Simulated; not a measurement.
# C5O2 at 5 levels of theory: results, times and hardware

C5O2 (SMILES O=C=C=C=C=C=O) has 7 atoms, and is taken here as neutral and with spin multiplicity 1. A geometry optimisation at the B3LYP-D4/def2-TZVPP level (217 basis functions) took 40 s, on 4 threads of an Intel Xeon at 2.5 GHz (Skylake/Cascade Lake). Every run below took under a minute.

Neighbour distances at the start: C–O 1.18 Å, C–C 1.29 Å. Geometry optimisations, run with an electronic-structure code.
- LDA (def2-SVP, 98 functions): 1.4 s on 4 threads of an Intel Xeon Platinum 8375C (Ice Lake); energy −337.84862 hartree
- r²SCAN-D4 (def2-TZVPP, 217 functions): 40 s on 4 threads of an Intel Xeon at 2.5 GHz (Skylake/Cascade Lake); energy −340.84072 hartree
- HF (6-31G*, 105 functions): 2.9 s on 4 threads of an Intel Xeon Platinum 8375C (Ice Lake); energy −338.93032 hartree
- B3LYP-D4 (def2-TZVPP, 217 functions): 40 s on 4 threads of an Intel Xeon at 2.5 GHz (Skylake/Cascade Lake); energy −341.02062 hartree
- PBE0-D4 (def2-TZVPP, 217 functions): 52 s on 4 threads of an Intel Xeon at 2.5 GHz (Skylake/Cascade Lake); energy −340.61975 hartree

No ratio to LDA/def2-SVP is drawn for r²SCAN-D4/def2-TZVPP, B3LYP-D4/def2-TZVPP or PBE0-D4/def2-TZVPP, since the runs differ in hardware and settings.

The B3LYP-D4/def2-TZVPP run was launched with `dft run input.yaml --threads 4 --pin off --max-ram 10240MiB --backend cpu --events-out ev --progress --plain --runs-dir out`.

Each time is the wall time of a single run on a shared host, where other jobs can slow it. The program was a development build of December 2026, and later builds may differ in speed. Unless noted, its times include a search for a lower state from other starts. Results belong to these settings; their convergence is not shown here.
